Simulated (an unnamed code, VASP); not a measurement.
# How long does r²SCAN take for LiScF4?

The system is a crystal of composition LiScF4. A relaxation of cell and atoms at the r²SCAN+rVV10 level (6 atoms, 6×6×8 k mesh) finished in 69 s in the unnamed code, on 2 threads of an Intel Xeon at 2.7 GHz.

Starting cell: 6 atoms, space group Cmmm, edges of 4.680, 4.680 and 3.194 Å, angles of 90°, 90° and 91°, 11.66 Å³ per atom. Relaxation of cell and atoms, computed with the unnamed code. Settings: plane waves to 500 eV with PAW; a 6×6×8 k mesh; no spin polarisation. r²SCAN+rVV10 took 69 s on 2 threads of an Intel Xeon at 2.7 GHz. Result: relaxed volume 11.37 Å³/atom, gap 6.65 eV.

The cell is the same as at the start above. Single point with forces and stress, computed with VASP 6.6.1. Settings: plane waves to 750 eV with PAW (F, Li_sv, Sc_sv); a 4×4×8 k mesh; no spin polarisation; PBEsol. Result: gap 6.00 eV, pressure 0.4 GPa, largest force 0.109 eV/Å.

The r²SCAN+rVV10 run was launched with `dft run input.yaml --threads 2 --pin off --max-ram 2211MiB --backend cpu --events-out ev --progress --plain --runs-dir out`.

Times are wall-clock times, each measured once on a host shared with other jobs, which makes it rough. The times of the unnamed code are those of a development build of December 2026. Gaps are read on the k mesh, which can miss the band edges. The results hold for the settings shown, and need not be converged.
